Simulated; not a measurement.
# How long does r²SCAN take for BiCl3?

The system is a crystal of composition BiCl3. A relaxation of cell and atoms at the r²SCAN level (16 atoms, 4×4×4 k mesh) took 3.4 min, on 8 threads of an Intel Xeon Platinum 8259CL (Cascade Lake). Every run below took under five minutes.

Starting cell: 16 atoms, space group Pnma, edges of 7.709, 8.870 and 6.399 Å, angles of 90°, 27.35 Å³ per atom. Relaxations of cell and atoms, run with an electronic-structure code. Settings: a 4×4×4 k mesh; no spin polarisation.

| Method | Basis | Relaxed volume (Å³/atom) | Gap (eV) | Wall time | Hardware | Notes |
| --- | --- | --- | --- | --- | --- | --- |
| LDA | PAW (an earlier set), 420 eV | 23.79 | 2.89 | 62 s | 8 threads, Intel Xeon 6975P-C (Granite Rapids) |  |
| PBE | PAW (an earlier set), 420 eV | 32.30 | 3.38 | 1.9 min | 8 threads, Intel Xeon 6975P-C (Granite Rapids) |  |
| r²SCAN | PAW (an earlier set), 500 eV | 27.71 | 3.87 | 3.4 min | 8 threads, Intel Xeon Platinum 8259CL (Cascade Lake) | also fields on a grid |

No ratio to PBE is drawn for r²SCAN, since the runs differ in hardware and settings.

The r²SCAN run was launched with `dft run input.yaml --threads 8 --pin off --max-ram 22528MiB --backend cpu --events-out ev --progress --plain --runs-dir out`.

Each time is the wall time of a single run on a shared host, where other jobs can slow it. The times of the program are those of a development build of December 2026. Gaps are read on the k mesh, which can miss the band edges. The results hold for the settings shown, and need not be converged.
